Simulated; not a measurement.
# How long does r²SCAN take for C6H9B?

C6H9B (SMILES BCC1=CC=CC1) has 16 atoms, and is taken here as neutral and with spin multiplicity 1. A run at the r²SCAN-D4/def2-SVP level (143 basis functions) finished in 1.7 s, on 4 threads of an Arm Neoverse V2. Every run below took under ten seconds.

Neighbour distances: C–C 1.34 to 1.50 Å, B–C 1.57 Å, C–H 1.07 to 1.09 Å, B–H 1.17 Å. Single points, computed with an electronic-structure code. Each run used 4 threads of an Arm Neoverse V2.
- r²SCAN-D4 (def2-SVP, 143 functions; no search from other starts): 1.7 s; energy −258.49741 hartree
- HF (STO-3G, 44 functions): 0.14 s; energy −253.97484 hartree

No cost ratio is given, since the runs differ in settings.

The r²SCAN-D4/def2-SVP run was launched with `dft run input.yaml --threads 4 --pin off --max-ram 7830MiB --events-out events.jsonl --progress --plain --runs-dir runs`.

Each time is the wall time of a single run on a shared host, where other jobs can slow it. The times of the program are those of a development build of December 2026. Unless noted, its times include a search for a lower state from other starts. Results belong to these settings; their convergence is not shown here.
